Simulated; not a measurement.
# What HF and r²SCAN cost for C4H4Zn

C4H4Zn has 9 atoms, and is taken here as neutral and with spin multiplicity 1. A run at the r²SCAN-D4/def2-SVP level (107 basis functions) finished in 4.2 s, on 2 threads of an Intel Xeon at 2.5 GHz (Skylake/Cascade Lake). Every run below took under ten seconds.

Neighbour distances: C–C 1.27 to 1.32 Å, C–H 1.08 Å. No bond of normal length joins C4H4 and Zn, which come within 2.48 Å. Single points, run with an electronic-structure code. Each run used 2 threads of an Intel Xeon at 2.5 GHz (Skylake/Cascade Lake).

| Method | Basis | Energy (hartree) | HOMO–LUMO gap (eV) | Wall time | Notes |
| --- | --- | --- | --- | --- | --- |
| r²SCAN-D4 | def2-SVP (107 functions) | −1933.61420 | 1.99 | 4.2 s | no search from other starts |
| HF | STO-3G (42 functions) | −1908.93099 | – | 4.2 s |  |

No cost ratio is given, since the runs differ in settings.

The r²SCAN-D4/def2-SVP run was launched with `dft run input.yaml --threads 2 --pin off --max-ram 4350MiB --events-out events.jsonl --progress --plain --runs-dir runs`.

Each time is the wall time of a single run on a shared host, where other jobs can slow it. The program was a development build of December 2026, and later builds may differ in speed. Unless noted, its times include a search for a lower state from other starts. Results belong to these settings; their convergence is not shown here.
